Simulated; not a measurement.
# The cost of calculations on SnSi3H9F

SnSi3H9F (SMILES F[SiH2][SiH]([SiH3])[SnH3]) has 14 atoms, and is taken here as neutral and with spin multiplicity 1. A run at the r²SCAN-D4/def2-SVP level (139 basis functions) finished in 3.3 s, on 2 threads of an Arm Neoverse V1. Every run below took under ten seconds.

Neighbour distances include: Sn–Si 2.55 Å, Si–Si 2.31 to 2.33 Å, Si–F 1.62 Å, Sn–H 1.68 Å. Single points, computed with an electronic-structure code. Hardware for each run: 2 threads of an Arm Neoverse V1.

| Method | Basis | Energy (hartree) | HOMO–LUMO gap (eV) | Wall time | Notes |
| --- | --- | --- | --- | --- | --- |
| r²SCAN-D4 | def2-SVP (139 functions) | −1187.64935 | 5.47 | 3.3 s | no search from other starts; core potential |
| HF | STO-3G (68 functions) | −6923.44865 | – | 0.72 s |  |

No ratio is drawn from the two times, since the runs differ in settings.

The r²SCAN-D4/def2-SVP run was launched with `dft run input.yaml --threads 2 --pin off --max-ram 6090MiB --events-out events.jsonl --progress --plain --runs-dir runs`.

Times are wall-clock times, each measured once on a shared host, where other jobs can slow it. The program was a development build of December 2026, and later builds may differ in speed. Unless noted, its times include a search for a lower state from other starts. The results hold for the settings shown, and need not be converged.
